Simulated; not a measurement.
# What PBE and CCSD(T) cost for CHBI

CHBI has 4 atoms, and is taken here as neutral and with spin multiplicity 2. A run at the CCSD(T)/def2-TZVPP level (126 basis functions) took 63 s, on 2 threads of an Intel Xeon 6975P-C (Granite Rapids).

Neighbour distances: B–I 2.04 Å, B–C 1.35 Å, C–H 1.07 Å. Single points, run with an electronic-structure code. Settings: def2-TZVPP (126 functions); unrestricted; core potential. Hardware for each run: 2 threads of an Intel Xeon 6975P-C (Granite Rapids).
- PBE-D4: 20 s; energy −361.08423 hartree
- r²SCAN-D4: 28 s; energy −361.26359 hartree
- B3LYP-D4: 18 s; energy −361.29246 hartree
- PBE0-D4: 19 s; energy −361.11616 hartree
- ωB97M-V: 2.1 min; energy −361.14007 hartree
- CCSD(T) (6 frozen orbitals): 63 s; energy −360.45855 hartree, correlation energy −0.72497 hartree

No ratio to PBE-D4 is drawn for the higher levels, because of different settings or searches for a lower state.

The CCSD(T) run was launched with `dft run in.yaml --threads 2 --pin off --events-out ev --progress --plain --max-ram 4352MiB`.

Times are wall-clock times, each measured once on a host shared with other jobs, which makes it rough. The program was a development build of December 2026, and later builds may differ in speed. Unless noted, its times include a search for a lower state from other starts. The results hold for the settings shown, and need not be converged.
